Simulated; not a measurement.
# C2HOS at 2 levels of theory: results, times and hardware

C2HOS (SMILES O=C=C[S-]) has 5 atoms, and is taken here with a charge of −1 and with spin multiplicity 3, which need not be its ground state. A run at the PBE0/def2-TZVPD level (169 basis functions) needed 8.1 s, on 1 thread of an Intel Xeon 6975P-C (Granite Rapids).

Neighbour distances: C–S 1.82 Å, C–O 1.20 Å, C–C 1.33 Å, C–H 1.10 Å. Single point, computed with an electronic-structure code. Settings: def2-TZVPD (169 functions); unrestricted. PBE0 took 8.1 s on 1 thread of an Intel Xeon 6975P-C (Granite Rapids). Result: energy −549.93823 hartree.

Another geometry was used too. Neighbour distances: C–S 1.77 Å, C–O 1.19 Å, C–C 1.29 Å, C–H 1.08 Å. Single point, run with an electronic-structure code. Settings: def2-SVPD (98 functions); unrestricted; no search from other starts. r²SCAN-D4 took 2.7 s on 1 thread of an Intel Xeon 6975P-C (Granite Rapids). Result: energy −549.83804 hartree.

The PBE0/def2-TZVPD run was launched with `dft run input.yaml --threads 1 --pin off --max-ram 2610MiB --events-out events.jsonl --progress --plain --runs-dir runs`.

Each time is the wall time of a single run on a host shared with other jobs, which makes it rough. The times of the program are those of a development build of December 2026. Unless noted, its times include a search for a lower state from other starts. Results belong to these settings; their convergence is not shown here.
